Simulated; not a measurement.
# ScGa5S: results and run times by method

The system is a crystal of composition ScGa5S. A run at the r²SCAN level (7 atoms, 8×8×4 k mesh) needed 52 s, on 1 thread of an Arm Neoverse V1. Every run below took under five minutes.

Cell: 7 atoms, space group P4/mmm, edges of 3.837, 3.837 and 9.028 Å, angles of 90°, 18.99 Å³ per atom. Single points with forces and stress, run with an electronic-structure code. Settings: an 8×8×4 k mesh; no spin polarisation. Each one ran with 1 thread of an Arm Neoverse V1.
- PBE (plane waves to 420 eV with PAW; also bands on a path, DOS, Bader charges, populations and fields on a grid): 1.9 min; no gap, pressure 0.0 GPa, largest force 0.001 eV/Å
- r²SCAN (plane waves to 500 eV with PAW): 52 s; no gap, pressure −2.2 GPa, largest force 0.184 eV/Å

No ratio is drawn from the two times, since the runs differ in settings.

The r²SCAN run was launched with `dft run input.yaml --threads 1 --pin off --max-ram 2560MiB --backend cpu --events-out ev --progress --plain --runs-dir out`.

Each time is the wall time of a single run on a shared host, where other jobs can slow it. The program was a development build of December 2026, and later builds may differ in speed. The results hold for the settings shown, and need not be converged.
